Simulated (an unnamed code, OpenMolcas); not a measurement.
# GaSiH4O: results and run times by method

GaSiH4O (SMILES [SiH3][O][GaH]) has 7 atoms, and is taken here as neutral and with spin multiplicity 4, which need not be its ground state. A run at the CCSD(T)/cc-pVDZ level (79 basis functions) took 76 s in the unnamed code, on 1 thread of an Arm Neoverse V1.

Neighbour distances: Ga–O 1.79 Å, Si–O 1.63 Å, Ga–H 1.60 Å, Si–H 1.49 Å. Single points, computed with the unnamed code. Settings: cc-pVDZ (79 functions); unrestricted. Each run used 1 thread of an Arm Neoverse V1.

| Method | Energy (hartree) | Correlation energy (hartree) | Wall time | Notes |
| --- | --- | --- | --- | --- |
| BLYP | −2291.79013 | – | 34 s |  |
| PBE | −2291.21413 | – | 34 s |  |
| r²SCAN | −2291.67107 | – | 70 s |  |
| HF | −2289.19105 | – | 12 s |  |
| B3LYP | −2291.81152 | – | 48 s |  |
| HSE06 | −2291.26847 | – | 53 s |  |
| PBE0 | −2291.27853 | – | 46 s |  |
| PBE-QIDH | −2290.75933 | – | 35 s | 15 frozen orbitals |
| MP2 | −2289.49281 | −0.30176 | 8.7 s | 15 frozen orbitals |
| RPA@PBE | −2289.76059 | −0.66711 | 57 s | 15 frozen orbitals |
| CCSD(T) | −2289.55271 | −0.36166 | 76 s | 15 frozen orbitals |

No ratio to PBE is drawn for the higher levels, because of different settings or searches for a lower state. MP2 gives 83 % of the correlation energy of CCSD(T).

The geometry is the same as above. Single points, run with OpenMolcas 26.06. Settings: cc-pVDZ (79 functions). Each one ran with 1 thread of an Intel Xeon Platinum 8259CL (Cascade Lake).

| Method | Energy (hartree) | Dipole (D) | Notes |
| --- | --- | --- | --- |
| PBE | −2291.21176 | 10.05 | unrestricted |
| r²SCAN | −2291.66505 | 7.14 | unrestricted |
| HF | −2289.17515 | 2.85 | unrestricted |
| PBE0 | −2291.27853 | 4.71 | unrestricted |
| CCSD(T) | −2289.54731 | – | 15 frozen orbitals; restricted open-shell |

The CCSD(T) (unnamed code) run was launched with `dft run run.yaml --threads 1 --pin off --max-ram 3480MiB --events-out events.jsonl --progress --plain --runs-dir runs`.

Each time is the wall time of a single run on a host shared with other jobs, which makes it rough. The unnamed code was a development build of December 2026, and later builds may differ in speed. Unless noted, its times include a search for a lower state from other starts. The results hold for the settings shown, and need not be converged.
